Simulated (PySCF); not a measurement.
# Timings for C3H5N2: PBE, PBE0 and more

C3H5N2 (SMILES C1=C[NH+]=NC1) has 10 atoms, and is taken here with a charge of +1 and with spin multiplicity 1. A run at the PBE0-D3(BJ)/jun-cc-pV(T+d)Z level (265 basis functions) finished in 19 s in PySCF, on 1 thread of an Arm Neoverse N1. Every run below took under a minute.

Neighbour distances include: N–N 1.25 Å, C–N 1.40 to 1.43 Å, C–C 1.35 to 1.48 Å, N–H 1.03 Å. Single points, computed with PySCF 2.14.0 (with in-house routines). Settings: density fitting. Each one ran with 1 thread of an Arm Neoverse N1.

| Method | Basis | Energy (hartree) | HOMO–LUMO gap (eV) | Wall time |
| --- | --- | --- | --- | --- |
| BLYP-D3(BJ) | def2-TZVP (185 functions) | −226.53123 | 3.56 | 24 s |
| PBE-D3(BJ) | def2-TZVP (185 functions) | −226.32670 | 3.62 | 24 s |
| r²SCAN-D3(BJ) | def2-TZVP (185 functions) | −226.46452 | 3.87 | 37 s |
| LC-ωPBE | def2-TZVP (185 functions) | −226.43182 | 10.61 | 23 s |
| PBE0-D3(BJ) | def2-TZVP (185 functions) | −226.33257 | 5.62 | 12 s |
| PBE0-D3(BJ) | jun-cc-pV(T+d)Z (265 functions) | −226.32822 | 5.61 | 19 s |
| ωB97X-D3(BJ) | def2-TZVP (185 functions) | −226.67555 | 10.17 | 11 s |

At the same numerical settings on the same kind of machine, PBE0-D3(BJ)/def2-TZVP took about 0.50 times as long as PBE-D3(BJ)/def2-TZVP. A ratio under one can come from fewer iterations or a quieter host. No ratio to PBE-D3(BJ)/def2-TZVP is drawn for r²SCAN-D3(BJ)/def2-TZVP, PBE0-D3(BJ)/jun-cc-pV(T+d)Z or ωB97X-D3(BJ)/def2-TZVP, because of different settings or possibly different loads on the hosts.

Each time is the wall time of a single run on a host shared with other jobs, which makes it rough. The results hold for the settings shown, and need not be converged.
